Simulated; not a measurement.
# How long does r²SCAN take for Ba2HfS4?

The system is a crystal of composition Ba2HfS4. A relaxation of cell and atoms at the r²SCAN+rVV10 level (7 atoms, 6×6×4 k mesh) finished in 7.1 min, on 2 threads of an AMD EPYC 7R13 (Zen 3). Every run below took under ten minutes.

Starting cell: 7 atoms, space group Cm, edges of 8.095, 8.095 and 8.821 Å, angles of 128.4°, 128.4° and 30.1°, 31.70 Å³ per atom. Relaxation of cell and atoms, computed with an electronic-structure code. Further output: fields on a grid. Settings: plane waves to 500 eV with PAW; a 6×6×4 k mesh; no spin polarisation. r²SCAN+rVV10 took 7.1 min on 2 threads of an AMD EPYC 7R13 (Zen 3). Result: relaxed volume 32.08 Å³/atom, gap 2.22 eV.

Starting cell: 7 atoms, space group Cm, edges of 7.794, 7.794 and 7.075 Å, angles of 116.9°, 116.9° and 30.7°, 27.71 Å³ per atom. Relaxation of cell and atoms, computed with an electronic-structure code. Further output: fields on a grid. Settings: plane waves to 420 eV with PAW; a 6×6×4 k mesh; no spin polarisation. PBEsol took 7.0 min on 2 threads of an AMD EPYC 7R13 (Zen 3). Result: relaxed volume 31.70 Å³/atom, gap 1.88 eV.

The r²SCAN+rVV10 run was launched with `dft run input.yaml --threads 2 --pin off --max-ram 20275MiB --backend cpu --events-out ev --progress --plain --runs-dir out`.

Times are wall-clock times, each measured once on a shared host, where other jobs can slow it. The times of the program are those of a development build of December 2026. Gaps are read on the k mesh, which can miss the band edges. Results belong to these settings; their convergence is not shown here.
